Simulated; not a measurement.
# The cost of calculations on C7H5F

C7H5F (SMILES C#CC1=CC=CC1F) has 13 atoms, and is taken here as neutral and with spin multiplicity 1. A run at the CCSD(T)/def2-SVP level (137 basis functions) finished in 28 s, on 4 threads of an Arm Neoverse V1. Every run below took under a minute.

Neighbour distances: C–F 1.37 Å, C–C 1.22 to 1.53 Å, C–H 1.07 to 1.11 Å. Single points, run with an electronic-structure code. Each run used 4 threads of an Arm Neoverse V1.

| Method | Basis | Energy (hartree) | Correlation energy (hartree) | Wall time | Notes |
| --- | --- | --- | --- | --- | --- |
| MP2 | def2-TZVPP (318 functions) | −368.78164 | −1.32990 | 8.7 s | 8 frozen orbitals |
| CCSD(T) | def2-SVP (137 functions) | −368.19997 | −1.16916 | 28 s | 8 frozen orbitals |

No ratio is drawn from the two times, since the runs differ in settings.

Another geometry was used too. Neighbour distances: C–F 1.37 Å, C–C 1.20 to 1.52 Å, C–H 1.05 to 1.10 Å. Single point, run with an electronic-structure code. Settings: def2-SVP (137 functions); no search from other starts. r²SCAN-D4 took 1.6 s on 4 threads of an Arm Neoverse V1. Result: energy −368.99617 hartree.

The CCSD(T)/def2-SVP run was launched with `dft run input.yaml --threads 4 --pin off --max-ram 7830MiB --events-out events.jsonl --progress --plain --runs-dir runs`.

Each time is the wall time of a single run on a host shared with other jobs, which makes it rough. The program was a development build of December 2026, and later builds may differ in speed. Unless noted, its times include a search for a lower state from other starts. Results belong to these settings; their convergence is not shown here.
